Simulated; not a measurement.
# How long does HSE06 take for Al16N17?

The system is a supercell of composition Al16N17. A run at the HSE06 level (33 atoms, 1×1×1 shifted k mesh) needed 13 s, on 8 threads of an Intel Xeon 6975P-C (Granite Rapids). Every run below took under a minute.

Cell: 33 atoms, edges of 6.260, 6.260 and 10.035 Å, angles of 90°, 90° and 120°, 10.32 Å³ per atom. Single points with forces, run with an electronic-structure code. Settings: spin-polarised; total moment held. Each one ran with 8 threads of an Intel Xeon 6975P-C (Granite Rapids).
- LDA (plane waves to 420 eV with PAW (an earlier set); 1×1×1 shifted mesh): 1.5 s; gap 0.84 eV, largest force 0.153 eV/Å, net moment 1.00 μB
- PBE (plane waves to 420 eV with PAW (an earlier set); 2×2×2 shifted mesh): 3.7 s; gap 0.28 eV, largest force 0.400 eV/Å, net moment 1.00 μB
- r²SCAN (plane waves to 500 eV with PAW (an earlier set); 1×1×1 shifted mesh): 3.0 s; gap 1.53 eV, largest force 0.148 eV/Å, net moment 1.00 μB
- HSE06 (plane waves to 420 eV with PAW (an earlier set); 1×1×1 shifted mesh): 13 s; gap 2.56 eV, largest force 0.346 eV/Å, net moment 1.00 μB

No ratio to PBE is drawn for r²SCAN or HSE06, since the runs differ in settings. From LDA to HSE06 the gap goes from 0.84 to 2.56 eV. At one k point in this cell, the results of HSE06 may be off.

The HSE06 run was launched with `dft run input.yaml --threads 8 --pin off --max-ram 19783MiB --backend cpu --events-out ev --progress --plain --runs-dir out`.

Each time is the wall time of a single run on a shared host, where other jobs can slow it. The times of the program are those of a development build of December 2026. With spin, its times can include a search for a lower state. Gaps lie between the cell's highest filled and lowest empty level on the k mesh. The 1×1×1 mesh is coarse, and a denser one would cost more. Results belong to these settings; their convergence is not shown here.
